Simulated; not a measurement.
What PBEsol and HSE06 cost for Al47HO71

The system is a supercell of composition Al47HO71 with a charge of +1 per cell. A run at the HSE06 level (119 atoms, 1×1×1 shifted k mesh) needed 1.7 min, on one NVIDIA GB300 GPU and 8 threads of an Arm Neoverse V2. Every run below took under five minutes.

Cell: 119 atoms, edges of 9.548, 9.548 and 13.014 Å, angles of 90°, 90° and 120°, 8.63 Å³ per atom. Single point with forces, populations and analysis of states, run with an electronic-structure code. Settings: plane waves to 420 eV with PAW; a 1×1×1 shifted k mesh; spin-polarised; symmetry off. HSE06 took 1.7 min on one NVIDIA GB300 GPU and 8 threads of an Arm Neoverse V2. Result: gap 0.62 eV, largest force 1.096 eV/Å, net moment 3.00 μB.

At one k point in this cell, the results of HSE06 may be off. The forces show that the atoms are well away from equilibrium.

Starting cell: 119 atoms, edges of 9.548, 9.548 and 13.014 Å, angles of 90°, 90° and 120°, 8.63 Å³ per atom. Its atoms' positions may differ from those above. Relaxation of the atoms, computed with an electronic-structure code. Further output: populations. Settings: plane waves to 420 eV with PAW; a 1×1×1 shifted k mesh; spin-polarised; symmetry off. PBEsol took 18 s on one NVIDIA GB300 GPU and 8 threads of an Arm Neoverse V2. Result: gap 0.08 eV, net moment 3.00 μB.

The HSE06 run was launched with:
    dft run in.yaml --threads 8 --pin off --max-ram 118750MiB --runs-dir r --events-out ev --progress --plain --backend cuda --devices 0,

Times are wall-clock times, each measured once on a shared host, where other jobs can slow it. Other jobs may have used the GPU too. The program was a development build of December 2026, and later builds may differ in speed. With spin, its times can include a search for a lower state. Gaps lie between the cell's highest filled and lowest empty level on the k mesh. The 1×1×1 mesh is coarse, and a denser one would cost more. The results hold for the settings shown, and need not be converged.
